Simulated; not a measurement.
# Timings for CHBMgS: HF and r²SCAN

CHBMgS has 5 atoms, and is taken here as neutral and with spin multiplicity 1. A run at the r²SCAN-D4/def2-SVP level (69 basis functions) finished in 2.7 s, on 1 thread of an Arm Neoverse V1. Every run below took under ten seconds.

Neighbour distances: Mg–S 2.32 Å, C–S 1.65 Å, B–C 1.35 Å, B–H 1.15 Å. Single points, run with an electronic-structure code. Hardware for each run: 1 thread of an Arm Neoverse V1.

| Method | Basis | Energy (hartree) | Wall time | Notes |
| --- | --- | --- | --- | --- |
| r²SCAN-D4 | def2-SVP (69 functions) | −661.37741 | 2.7 s | no search from other starts |
| HF | STO-3G (29 functions) | −652.43136 | 0.20 s |  |

No cost ratio is given, since the runs differ in settings.

The r²SCAN-D4/def2-SVP run was launched with `dft run input.yaml --threads 1 --pin off --max-ram 2610MiB --events-out events.jsonl --progress --plain --runs-dir runs`.

Each time is the wall time of a single run on a shared host, where other jobs can slow it. The times of the program are those of a development build of December 2026. Unless noted, its times include a search for a lower state from other starts. Results belong to these settings; their convergence is not shown here.
